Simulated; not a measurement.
# CH3FSi2 at 6 levels of theory: results, times and hardware

CH3FSi2 has 7 atoms, and is taken here as neutral and with spin multiplicity 1. A run at the CCSD(T)/def2-TZVPP level (188 basis functions) finished in 58 s, on 2 threads of an Arm Neoverse V1. Every run below took under a minute.

Neighbour distances include: Si–Si 2.19 Å, Si–C 1.91 Å, C–F 1.39 Å, Si–H 1.49 Å. Single points, run with an electronic-structure code. Settings: def2-TZVPP (188 functions). Each run used 2 threads of an Arm Neoverse V1.

| Method | Energy (hartree) | Correlation energy (hartree) | HOMO–LUMO gap (eV) | Wall time | Notes |
| --- | --- | --- | --- | --- | --- |
| PBE-D4 | −718.26406 | – | – | 2.4 s |  |
| r²SCAN-D4 | −718.57513 | – | – | 4.9 s |  |
| B3LYP-D4 | −718.75136 | – | – | 2.8 s |  |
| PBE0-D4 | −718.31449 | – | 2.33 | 3.1 s |  |
| ωB97M-V | −718.61195 | – | – | 11 s |  |
| CCSD(T) | −717.56667 | −0.69314 | – | 58 s | 12 frozen orbitals |

With matching settings and hardware, r²SCAN-D4 took about 2.1 times as long as PBE-D4, ωB97M-V about 4.5 times and CCSD(T) about 24 times.

The CCSD(T) run was launched with `dft run in.yaml --threads 2 --pin off --events-out ev --progress --plain --max-ram 4352MiB`.

Each time is the wall time of a single run on a shared host, where other jobs can slow it. The program was a development build of December 2026, and later builds may differ in speed. Unless noted, its times include a search for a lower state from other starts. Results belong to these settings; their convergence is not shown here.
